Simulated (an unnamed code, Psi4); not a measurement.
# What PBE and DSD-PBEP86 cost for CuH2O2

CuH2O2 (SMILES [OH][Cu-][OH]) has 5 atoms, and is taken here with a charge of −1 and with spin multiplicity 3, which need not be its ground state. A run at the DSD-PBEP86/def2-TZVP level (119 basis functions) took 23 s in Psi4, on 1 thread of an Intel Xeon 6975P-C (Granite Rapids).

Neighbour distances: Cu–O 1.76 to 1.77 Å, O–H 0.96 Å. Single points, run with Psi4 1.11. Settings: def2-TZVP (119 functions); unrestricted.
- PBE (also forces): 40 s on 1 thread of an AMD EPYC 9R45 (Zen 5); energy −1791.82067 hartree
- ωB97X-V: 83 s on 1 thread of an Intel Xeon 6975P-C (Granite Rapids); energy −1791.97225 hartree
- DSD-PBEP86 (7 frozen orbitals; density fitting for correlation): 23 s on 1 thread of an Intel Xeon 6975P-C (Granite Rapids); energy −1791.37820 hartree

No ratio to PBE is drawn for ωB97X-V or DSD-PBEP86, since the runs differ in hardware and settings. The highest filled level lies above zero in at least one run, where the extra charge is then held only by the finite basis.

Another geometry was used too. Neighbour distances: Cu–O 1.82 Å, O–H 0.97 Å. Single points, computed with the unnamed code. Settings: def2-TZVPD (146 functions); unrestricted; no search from other starts. Each run used 4 threads of an Arm Neoverse V2.
- PBE-D4 (started from an earlier run): energy −1791.83782 hartree
- r²SCAN-D4 (started from an earlier run): energy −1792.14254 hartree
- PBE0-D4: energy −1791.81656 hartree

No ratio to PBE-D4 is drawn for r²SCAN-D4 or PBE0-D4, because of different settings or a start from an earlier run. The highest filled level lies above zero in at least one run, where the extra charge is then held only by the finite basis.

The DSD-PBEP86/def2-TZVP run was launched with `python run.py`.

Times are wall-clock times, each measured once on a shared host, where other jobs can slow it. Results belong to these settings; their convergence is not shown here.
